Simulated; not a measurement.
# How long does r²SCAN take for GaBSi2H3F?

GaBSi2H3F has 8 atoms, and is taken here as neutral and with spin multiplicity 1. A run at the r²SCAN-D4/def2-SVP level (111 basis functions) took 1.3 s, on 2 threads of an Intel Xeon 6975P-C (Granite Rapids). Every run below took under ten seconds.

Neighbour distances include: Ga–Si 2.78 Å, Ga–F 1.86 Å, Si–Si 2.25 Å, B–Si 1.87 Å. Single points, run with an electronic-structure code. Hardware for each run: 2 threads of an Intel Xeon 6975P-C (Granite Rapids).

| Method | Basis | Energy (hartree) | HOMO–LUMO gap (eV) | Wall time | Notes |
| --- | --- | --- | --- | --- | --- |
| r²SCAN-D4 | def2-SVP (111 functions) | −2629.60364 | 1.84 | 1.3 s | no search from other starts |
| HF | STO-3G (49 functions) | −2595.99833 | – | 0.78 s |  |

No cost ratio is given, since the runs differ in settings.

The r²SCAN-D4/def2-SVP run was launched with `dft run input.yaml --threads 2 --pin off --max-ram 4350MiB --events-out events.jsonl --progress --plain --runs-dir runs`.

Each time is the wall time of a single run on a shared host, where other jobs can slow it. The program was a development build of December 2026, and later builds may differ in speed. Unless noted, its times include a search for a lower state from other starts. The results hold for the settings shown, and need not be converged.
